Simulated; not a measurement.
The cost of calculations on HfIn4SiO6

The system is a crystal of composition HfIn4SiO6. A run at the r²SCAN level (12 atoms, 6×6×6 k mesh) needed 2.0 min, on 1 thread of an Intel Xeon Platinum 8175M (Skylake).

Cell: 12 atoms, space group R3m, edges of 8.716 Å, angles of 39.9°, 20.49 Å³ per atom. Single points with forces and stress, computed with an electronic-structure code. Settings: a 6×6×6 k mesh; no spin polarisation. Each one ran with 1 thread of an Intel Xeon Platinum 8175M (Skylake).

Method  Basis        Gap (eV)  Pressure (GPa)  Largest force (eV/Å)  Wall time  Notes
PBE     PAW, 420 eV  none      0.0             0.006                 5.2 min    also bands on a path, DOS, populations and fields on a grid
r²SCAN  PAW, 500 eV  none      −3.3            0.548                 2.0 min

No cost ratio is given, since the runs differ in settings.

The r²SCAN run was launched with:
    dft run input.yaml --threads 1 --pin off --max-ram 2560MiB --backend cpu --events-out ev --progress --plain --runs-dir out

Each time is the wall time of a single run on a host shared with other jobs, which makes it rough. The program was a development build of December 2026, and later builds may differ in speed. The results hold for the settings shown, and need not be converged.
